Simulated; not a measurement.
# What HF and r²SCAN cost for GaSi2H3

GaSi2H3 has 6 atoms, and is taken here as neutral and with spin multiplicity 1. A run at the r²SCAN-D4/def2-SVP level (83 basis functions) needed 5.1 s, on 1 thread of an AMD EPYC (Zen 3).

Neighbour distances: Ga–Si 2.63 Å, Si–Si 2.31 Å, Si–H 1.50 to 1.56 Å. No bond of normal length joins GaSi2H2 and H, which come within 2.16 Å. Single points, run with an electronic-structure code. Hardware for each run: 1 thread of an AMD EPYC (Zen 3).
- r²SCAN-D4 (def2-SVP, 83 functions; no search from other starts): 5.1 s; energy −2505.00734 hartree, HOMO–LUMO gap 1.05 eV
- HF (STO-3G, 39 functions): 7.8 s; energy −2473.53371 hartree

No ratio is drawn from the two times, since the runs differ in settings.

The r²SCAN-D4/def2-SVP run was launched with `dft run input.yaml --threads 1 --pin off --max-ram 2610MiB --events-out events.jsonl --progress --plain --runs-dir runs`.

Each time is the wall time of a single run on a host shared with other jobs, which makes it rough. The program was a development build of December 2026, and later builds may differ in speed. Unless noted, its times include a search for a lower state from other starts. Results belong to these settings; their convergence is not shown here.
